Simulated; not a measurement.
# How long does CCSD(T) take for CHAgN?

CHAgN (SMILES N=[C][Ag]) has 4 atoms, and is taken here as neutral and with spin multiplicity 2. A run at the CCSD(T)/def2-TZVP level (108 basis functions) finished in 42 s, on 2 threads of an Arm Neoverse V2. Every run below took under a minute.

Neighbour distances: Ag–C 2.21 Å, C–N 1.17 Å, N–H 1.00 Å. Single points, computed with an electronic-structure code. Settings: unrestricted; core potential. Hardware for each run: 2 threads of an Arm Neoverse V2.
- PBE0 (def2-TZVPD, 123 functions; also forces): 2.4 s; energy −240.29921 hartree, dipole 3.72 D
- CCSD(T) (def2-TZVP, 108 functions; 2 frozen orbitals): 42 s; energy −239.81579 hartree, correlation energy −0.81939 hartree

No cost ratio is given, since the runs differ in settings.

Another geometry was used too. Neighbour distances: Ag–C 2.04 Å, C–N 1.23 Å, N–H 1.01 Å. Single point, run with an electronic-structure code. Settings: def2-SVP (64 functions); unrestricted; no search from other starts; core potential. r²SCAN-D4 took 1.7 s on 2 threads of an Arm Neoverse V2. Result: energy −240.26444 hartree.

The CCSD(T)/def2-TZVP run was launched with `dft run input.yaml --threads 2 --pin off --max-ram 4350MiB --events-out events.jsonl --progress --plain --runs-dir runs`.

Each time is the wall time of a single run on a host shared with other jobs, which makes it rough. The times of the program are those of a development build of December 2026. Unless noted, its times include a search for a lower state from other starts. The results hold for the settings shown, and need not be converged.
